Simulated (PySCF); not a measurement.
C7H5NO: results and run times by method

C7H5NO (SMILES O=C=Nc1ccccc1) has 14 atoms, and is taken here as neutral and with spin multiplicity 1. An NMR calculation at the PBE0/pcSseg-2 level (394 basis functions) took 3.5 min in PySCF, on 2 threads of an Intel Xeon at 2.5 GHz. Every run below took under five minutes.

Neighbour distances: C–O 1.17 Å, C–N 1.20 to 1.39 Å, C–C 1.38 to 1.39 Å, C–H 1.08 Å. NMR calculations, run with PySCF 2.14.0 (with in-house routines). Settings: pcSseg-2 (394 functions); density fitting. Each one ran with 2 threads of an Intel Xeon at 2.5 GHz.

Method   Mean C shielding (ppm)  Mean H shielding (ppm)  HOMO–LUMO gap (eV)  Wall time  Notes
KT3      57.2                    24.42                   4.37                3.2 min
B97-2    50.8                    24.20                   5.89                2.5 min
PBE0     48.6                    24.02                   6.16                3.5 min    also field gradients and fields on a grid
ωB97X-D  47.1                    24.11                   9.57                3.5 min

With matching settings and hardware, ωB97X-D took about 1.1 times as long as KT3. No ratio to KT3 is drawn for PBE0, since the runs differ in settings.

Each time is the wall time of a single run on a host shared with other jobs, which makes it rough. Results belong to these settings; their convergence is not shown here.
